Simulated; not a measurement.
# Timings for C2H10SiSn: PBE, CCSD(T) and more

C2H10SiSn (SMILES C[CH2][SnH2][SiH3]) has 14 atoms, and is taken here as neutral and with spin multiplicity 1. A run at the CCSD(T)/def2-TZVPP level (294 basis functions) needed 4.0 s, on one NVIDIA H100 GPU and 2 threads of an AMD EPYC 7R13 (Zen 3). Every run below took under ten seconds.

Neighbour distances include: Sn–Si 2.57 Å, Sn–C 2.16 Å, C–C 1.52 Å, Sn–H 1.71 Å. Single points, computed with an electronic-structure code. Settings: core potential. Each run used one NVIDIA H100 GPU and 2 threads of an AMD EPYC 7R13 (Zen 3).

| Method | Basis | Energy (hartree) | Correlation energy (hartree) | HOMO–LUMO gap (eV) | Dipole (D) | Wall time | Notes |
| --- | --- | --- | --- | --- | --- | --- | --- |
| PBE-D4 | def2-TZVPP (294 functions) | −585.76628 | – | 5.70 | 1.00 | 2.2 s | also forces |
| r²SCAN-D4 | def2-TZVPP (294 functions) | −586.04130 | – | 6.21 | 0.98 | 2.7 s | also forces |
| PBE0-D4 | def2-TZVPP (294 functions) | −585.82774 | – | 7.50 | – | 1.7 s |  |
| ωB97M-V | def2-TZVPP (294 functions) | −585.89913 | – | 10.99 | 0.88 | 3.1 s | also forces |
| ωB97X-V | def2-TZVPP (294 functions) | −585.95636 | – | 11.51 | – | 2.6 s |  |
| B2PLYP | def2-TZVPP (294 functions) | −585.62146 | – | – | – | 2.7 s | 11 frozen orbitals |
| MP2 | def2-QZVPP (566 functions) | −584.94695 | −1.07216 | – | – | 3.8 s | 11 frozen orbitals |
| CCSD(T) | def2-TZVPP (294 functions) | −584.77130 | −0.91110 | – | – | 4.0 s | 11 frozen orbitals |

No ratio to PBE-D4/def2-TZVPP is drawn for the higher levels, because of different settings or a GPU on a shared host.

The CCSD(T)/def2-TZVPP run was launched with `dft run in.yaml --threads 2 --pin off --events-out ev --progress --plain --max-ram 22528MiB --backend cuda --devices 0, --max-vram 18GiB`.

Each time is the wall time of a single run on a host shared with other jobs, which makes it rough. Other jobs may have used the GPU too. The times of the program are those of a development build of December 2026. Unless noted, its times include a search for a lower state from other starts. The results hold for the settings shown, and need not be converged.
